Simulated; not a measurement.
CH4FGeSi: results and run times by method

CH4FGeSi (SMILES [F][Ge][CH2][SiH2]) has 8 atoms, and is taken here as neutral and with spin multiplicity 2. A run at the r²SCAN-D4/def2-SVP level (98 basis functions) finished in 3.9 s, on 2 threads of an Intel Xeon Platinum 8259CL (Cascade Lake). Every run below took under ten seconds.

Neighbour distances include: Ge–F 1.85 Å, Ge–C 2.05 Å, Si–C 1.89 Å, Si–H 1.46 to 1.47 Å. Single points, computed with an electronic-structure code. Settings: unrestricted. Each one ran with 2 threads of an Intel Xeon Platinum 8259CL (Cascade Lake).

Method     Basis                    Energy (hartree)  Wall time  Notes
r²SCAN-D4  def2-SVP (98 functions)  −2506.26619       3.9 s      no search from other starts
HF         STO-3G (41 functions)    −2475.03938       1.1 s

No cost ratio is given, since the runs differ in settings.

The r²SCAN-D4/def2-SVP run was launched with:
    dft run input.yaml --threads 2 --pin off --max-ram 4350MiB --events-out events.jsonl --progress --plain --runs-dir runs

Each time is the wall time of a single run on a host shared with other jobs, which makes it rough. The program was a development build of December 2026, and later builds may differ in speed. Unless noted, its times include a search for a lower state from other starts. The results hold for the settings shown, and need not be converged.
